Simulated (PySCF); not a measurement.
# C2H6ErO2 at 2 levels of theory: results, times and hardware

C2H6ErO2 has 11 atoms, and is taken here with a charge of +1 and with spin multiplicity 1. A run at the CAM-B3LYP level (119 basis functions) took 9.3 s in PySCF, on 2 threads of an Arm Neoverse V1, building on an earlier run. Every run below took under a minute.

Neighbour distances: Er–O 1.93 Å, C–O 1.40 Å, C–H 1.10 Å. Single points with forces, computed with PySCF 2.14.0. Settings: Er lcecp-1-SVP with ECP57, O def2-SVP, C def2-SVP, H def2-SVP (119 functions); density fitting; 11 f electrons in the core, outside the multiplicity; started from an earlier run. Each run used 2 threads of an Arm Neoverse V1.

| Method | Energy (hartree) | HOMO–LUMO gap (eV) | Wall time |
| --- | --- | --- | --- |
| M06-L | −268.18759 | 4.16 | 12 s |
| CAM-B3LYP | −268.08088 | 7.24 | 9.3 s |

No cost ratio is given, because of a start from an earlier run.

The CAM-B3LYP run was launched with `OMP_NUM_THREADS=2 python run.py`.

Each time is the wall time of a single run on a host shared with other jobs, which makes it rough. Results belong to these settings; their convergence is not shown here.
